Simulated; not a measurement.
# Timings for TlSbTe2: PBE, HSE06 and more

The system is a crystal of composition TlSbTe2. A run at the HSE06 level (8 atoms, 4×4×4 k mesh) needed 3.2 min, on one NVIDIA H100 GPU and 2 threads of an AMD EPYC 7R13 (Zen 3).

Cell: 8 atoms, space group I4_1/amd, edges of 7.909 Å, angles of 132.5°, 132.5° and 69.4°, 32.93 Å³ per atom. Single points with forces, stress and bands on a path, computed with an electronic-structure code. Settings: no spin polarisation.

| Method | Basis | k mesh | Gap (eV) | Pressure (GPa) | Largest force (eV/Å) | Wall time | Hardware |
| --- | --- | --- | --- | --- | --- | --- | --- |
| PBE | PAW, 420 eV | 6×6×6 | none | 0.8 | 0.006 | 24 s | 2 threads, AMD EPYC 7R13 (Zen 3) |
| r²SCAN | PAW, 500 eV | 6×6×6 | none | 0.0 | 0.000 | 27 s | 2 threads, AMD EPYC 7R13 (Zen 3) |
| HSE06 | PAW, 420 eV | 4×4×4 | none | −0.9 | 0.024 | 3.2 min | 1 × NVIDIA H100 + 2 threads, AMD EPYC 7R13 (Zen 3) |

No ratio to PBE is drawn for r²SCAN or HSE06, since the runs differ in hardware or settings.

Starting cell: 8 atoms, space group I4_1/amd, edges of 7.968 Å, angles of 132.6°, 132.6° and 69.3°, 33.61 Å³ per atom. Relaxation of cell and atoms, computed with an electronic-structure code. Further output: fields on a grid. Settings: plane waves to 500 eV with PAW; a 6×6×6 k mesh; no spin polarisation. r²SCAN took 1.7 min on 2 threads of an AMD EPYC 7R13 (Zen 3). Result: relaxed volume 32.93 Å³/atom, no gap.

The r²SCAN (relaxation) run was launched with `dft run input.yaml --threads 2 --pin off --max-ram 20275MiB --backend cpu --events-out ev --progress --plain --runs-dir out`.

Each time is the wall time of a single run on a shared host, where other jobs can slow it. Other jobs may have used the GPU too. The program was a development build of December 2026, and later builds may differ in speed. Results belong to these settings; their convergence is not shown here.
